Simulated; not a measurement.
# C3H9BNP: results and run times by method

C3H9BNP (SMILES C=CCNBP) has 15 atoms, and is taken here as neutral and with spin multiplicity 1. A run at the r²SCAN-D4/def2-SVP level (133 basis functions) took 2.0 s, on 4 threads of an Arm Neoverse V1. Every run below took under ten seconds.

Neighbour distances include: B–P 1.91 Å, C–N 1.44 Å, C–C 1.32 to 1.50 Å, B–N 1.38 Å. Single points, run with an electronic-structure code. Each one ran with 4 threads of an Arm Neoverse V1.

| Method | Basis | Energy (hartree) | Wall time | Notes |
| --- | --- | --- | --- | --- |
| r²SCAN-D4 | def2-SVP (133 functions) | −540.29128 | 2.0 s | no search from other starts |
| HF | STO-3G (43 functions) | −532.48726 | 0.24 s |  |

No ratio is drawn from the two times, since the runs differ in settings.

The r²SCAN-D4/def2-SVP run was launched with `dft run input.yaml --threads 4 --pin off --max-ram 7830MiB --events-out events.jsonl --progress --plain --runs-dir runs`.

Each time is the wall time of a single run on a host shared with other jobs, which makes it rough. The program was a development build of December 2026, and later builds may differ in speed. Unless noted, its times include a search for a lower state from other starts. The results hold for the settings shown, and need not be converged.
